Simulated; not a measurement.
# The cost of calculations on CH5AlSn

CH5AlSn has 8 atoms, and is taken here as neutral and with spin multiplicity 3, which need not be its ground state. A run at the r²SCAN-D4/def2-SVP level (83 basis functions) finished in 6.0 s, on 1 thread of an Arm Neoverse V2. Every run below took under ten seconds.

Neighbour distances include: Al–Sn 2.76 Å, Sn–C 2.34 Å, Al–C 2.08 Å, Al–H 1.56 to 1.74 Å. Single points, computed with an electronic-structure code. Settings: unrestricted. Each run used 1 thread of an Arm Neoverse V2.
- r²SCAN-D4 (def2-SVP, 83 functions; no search from other starts; core potential): 6.0 s; energy −497.66712 hartree
- HF (STO-3G, 46 functions): 1.0 s; energy −6242.49345 hartree

No ratio is drawn from the two times, since the runs differ in settings.

The r²SCAN-D4/def2-SVP run was launched with `dft run input.yaml --threads 1 --pin off --max-ram 2610MiB --events-out events.jsonl --progress --plain --runs-dir runs`.

Each time is the wall time of a single run on a shared host, where other jobs can slow it. The times of the program are those of a development build of December 2026. Unless noted, its times include a search for a lower state from other starts. Results belong to these settings; their convergence is not shown here.
